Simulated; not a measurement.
# The cost of calculations on BSiH5S

BSiH5S has 8 atoms, and is taken here with a charge of +1 and with spin multiplicity 2. A run at the MP2/def2-QZVPP level (347 basis functions) finished in 68 s, on 2 threads of an Arm Neoverse V1. Every run below took under five minutes.

Neighbour distances include: B–S 1.76 Å, B–Si 2.01 Å, S–H 1.35 Å, Si–H 1.49 Å. Single points, computed with an electronic-structure code. Settings: unrestricted. Each one ran with 2 threads of an Arm Neoverse V1.

| Method | Basis | Energy (hartree) | Correlation energy (hartree) | Wall time | Notes |
| --- | --- | --- | --- | --- | --- |
| PBE-D4 | def2-TZVPP (185 functions) | −714.82865 | – | 19 s |  |
| r²SCAN-D4 | def2-TZVPP (185 functions) | −715.12060 | – | 37 s |  |
| B3LYP-D4 | def2-TZVPP (185 functions) | −715.24706 | – | 26 s |  |
| PBE0-D4 | def2-TZVPP (185 functions) | −714.89151 | – | 25 s |  |
| ωB97M-V | def2-TZVPP (185 functions) | −715.10984 | – | 64 s |  |
| B2PLYP | def2-TZVPP (185 functions) | −714.90688 | – | 31 s | 11 frozen orbitals |
| MP2 | def2-TZVPP (185 functions) | −714.10550 | −0.36100 | 12 s | 11 frozen orbitals |
| MP2 | def2-QZVPP (347 functions) | −714.15492 | −0.38884 | 68 s | 11 frozen orbitals |

No ratio to PBE-D4/def2-TZVPP is drawn for the higher levels, because of different settings or searches for a lower state.

The MP2/def2-QZVPP run was launched with `dft run in.yaml --threads 2 --pin off --events-out ev --progress --plain --max-ram 4352MiB`.

Each time is the wall time of a single run on a host shared with other jobs, which makes it rough. The program was a development build of December 2026, and later builds may differ in speed. Unless noted, its times include a search for a lower state from other starts. The results hold for the settings shown, and need not be converged.
